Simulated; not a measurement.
# CH2SiSn at 3 levels of theory: results, times and hardware

CH2SiSn (SMILES [CH2]1[Si]#[Sn]1) has 5 atoms, and is taken here as neutral and with spin multiplicity 1. A run at the PBE0/def2-TZVPD level (154 basis functions) finished in 2.3 s, on 1 thread of an Intel Xeon 6975P-C (Granite Rapids). Every run below took under ten seconds.

Neighbour distances: Sn–Si 2.62 Å, Sn–C 2.28 Å, Si–C 1.91 Å, C–H 1.09 Å. Single points, computed with an electronic-structure code. Each run used 1 thread of an Arm Neoverse N1.

| Method | Basis | Energy (hartree) | Wall time | Notes |
| --- | --- | --- | --- | --- |
| r²SCAN-D4 | def2-SVP (68 functions) | −542.90653 | 2.9 s | no search from other starts; core potential |
| HF | STO-3G (43 functions) | −6287.32535 | 0.91 s |  |

No cost ratio is given, since the runs differ in settings.

Another geometry was used too. Neighbour distances: Sn–Si 3.01 Å, Sn–C 2.32 Å, Si–C 1.81 Å, C–H 1.10 to 1.12 Å. Single point, run with an electronic-structure code. Settings: def2-TZVPD (154 functions); no search from other starts; core potential. PBE0 took 2.3 s on 1 thread of an Intel Xeon 6975P-C (Granite Rapids). Result: energy −542.86425 hartree.

The PBE0/def2-TZVPD run was launched with `dft run input.yaml --threads 1 --pin off --max-ram 2610MiB --events-out events.jsonl --progress --plain --runs-dir runs`.

Times are wall-clock times, each measured once on a shared host, where other jobs can slow it. The times of the program are those of a development build of December 2026. Unless noted, its times include a search for a lower state from other starts. Results belong to these settings; their convergence is not shown here.
